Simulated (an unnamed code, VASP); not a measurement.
Ga32As32: results and run times by method

The system is a disordered cell of composition Ga32As32. A run at the HSE06 level (64 atoms, 1×1×1 k mesh) needed 27 min in VASP, on one NVIDIA H100 GPU and 1 MPI rank on an AMD EPYC 7R13 (Zen 3).

Cell: 64 atoms, edges of 11.660 Å, angles of 90°, 24.77 Å³ per atom. Single point with forces and stress, run with VASP 6.6.1. Settings: plane waves to 400 eV with PAW (As, Ga_d); a 1×1×1 k mesh; no spin polarisation. HSE06 (PRECFOCK = Fast) took 27 min on one NVIDIA H100 GPU and 1 MPI rank on an AMD EPYC 7R13 (Zen 3). Result: gap 0.87 eV, pressure −0.9 GPa, largest force 0.357 eV/Å.

The time of HSE06 includes a first step with PBE, which took 3.0 min.

Another structure of this composition, at the start: 64 atoms, edges of 11.433 Å, angles of 90°, 23.35 Å³ per atom. Relaxation of the atoms, computed with the unnamed code. Further output: populations. Settings: plane waves to 420 eV with PAW; a 1×1×1 k mesh; no spin polarisation; PBEsol. Result: gap 0.46 eV.

Each step of the HSE06 run was launched with:
    mpirun -np 1 vasp_gam > vasp.out

Each time is the wall time of a single run on a shared host, where other jobs can slow it. Other jobs may have used the GPU too. The unnamed code was a development build of December 2026. Gaps lie between the cell's highest filled and lowest empty level on the k mesh. Results belong to these settings; their convergence is not shown here.
